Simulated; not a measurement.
# What HF and r²SCAN cost for CHInP

CHInP (SMILES [PH+]#[C][In]) has 4 atoms, and is taken here with a charge of +1 and with spin multiplicity 1. A run at the r²SCAN-D4/def2-SVP level (63 basis functions) took 1.6 s, on 1 thread of an Arm Neoverse V1. Every run below took under ten seconds.

Neighbour distances: In–C 2.57 Å, C–P 1.57 Å, P–H 1.38 Å. Single points, computed with an electronic-structure code. Each one ran with 1 thread of an Arm Neoverse V1.

| Method | Basis | Energy (hartree) | Wall time | Notes |
| --- | --- | --- | --- | --- |
| r²SCAN-D4 | def2-SVP (63 functions) | −569.69722 | 1.6 s | no search from other starts; core potential |
| HF | STO-3G (42 functions) | −6057.43155 | 0.65 s |  |

No ratio is drawn from the two times, since the runs differ in settings.

The r²SCAN-D4/def2-SVP run was launched with `dft run input.yaml --threads 1 --pin off --max-ram 2610MiB --events-out events.jsonl --progress --plain --runs-dir runs`.

Each time is the wall time of a single run on a host shared with other jobs, which makes it rough. The program was a development build of December 2026, and later builds may differ in speed. Unless noted, its times include a search for a lower state from other starts. The results hold for the settings shown, and need not be converged.
